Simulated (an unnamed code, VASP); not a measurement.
# The cost of calculations on SnTe

The system is a crystal of composition SnTe. A run at the G₀W₀@PBE level (2 atoms, 4×4×4 k mesh) finished in 33 s in the unnamed code, on one NVIDIA H100 GPU and 2 threads of an AMD EPYC 7R13 (Zen 3).

Cell: 2 atoms, space group R3m, edges of 4.594 Å, angles of 58.5°, 33.11 Å³ per atom. Single points, computed with the unnamed code. Settings: no spin polarisation.

| Method | Basis | k mesh | Gap (eV) | Pressure (GPa) | Largest force (eV/Å) | Wall time | Hardware | Notes |
| --- | --- | --- | --- | --- | --- | --- | --- | --- |
| PBE | PAW, 420 eV | 8×8×8 | 0.35 | 0.7 | 0.126 | 4.7 s | 2 threads, AMD EPYC 7R13 (Zen 3) | also forces, stress and bands on a path |
| r²SCAN | PAW, 500 eV | 8×8×8 | 0.44 | 0.0 | 0.026 | 9.4 s | 2 threads, AMD EPYC 7R13 (Zen 3) | also forces, stress and bands on a path |
| HSE06 | PAW, 420 eV | 6×6×6 | 0.55 | −0.4 | 0.007 | 74 s | 1 × NVIDIA H100 + 2 threads, AMD EPYC 7R13 (Zen 3) | also forces, stress and bands on a path |
| PBE0 | PAW, 420 eV | 6×6×6 | 1.05 | −0.3 | 0.041 | 75 s | 1 × NVIDIA H100 + 2 threads, AMD EPYC 7R13 (Zen 3) | also forces, stress and bands on a path |
| G₀W₀@PBE | PAW, 420 eV | 4×4×4 | 0.39 | – | – | 33 s | 1 × NVIDIA H100 + 2 threads, AMD EPYC 7R13 (Zen 3) | 197 empty bands; screening to 120 eV; contour deformation |

No ratio to PBE is drawn for the higher levels, since the runs differ in hardware or settings. The 0.39 eV of G₀W₀@PBE is a quasiparticle gap; its starting point has 0.34 eV.

Starting cell: 2 atoms, space group R3m, edges of 4.587 Å, angles of 59°, 33.38 Å³ per atom. Relaxations of cell and atoms, run with VASP 6.6.1. Settings: plane waves to 600 eV with PAW (Sn_d, Te); a 6×6×6 k mesh; no spin polarisation. Hardware for each run: 1 MPI rank on an Intel Xeon Platinum 8488C (Sapphire Rapids).

| Method | Relaxed volume (Å³/atom) | Gap (eV) |
| --- | --- | --- |
| PBEsol | 31.21 | 0.19 |
| r²SCAN | 33.06 | 0.44 |

The cell relaxes to 33.06 Å³ per atom with r²SCAN, against 31.21 with PBEsol.

Each step of the r²SCAN (VASP) run was launched with `mpirun -np 1 vasp_std > vasp.out`.

Each time is the wall time of a single run on a host shared with other jobs, which makes it rough. Other jobs may have used the GPU too. The unnamed code was a development build of December 2026, and later builds may differ in speed. Gaps are read on the k mesh, which can miss the band edges. The results hold for the settings shown, and need not be converged.
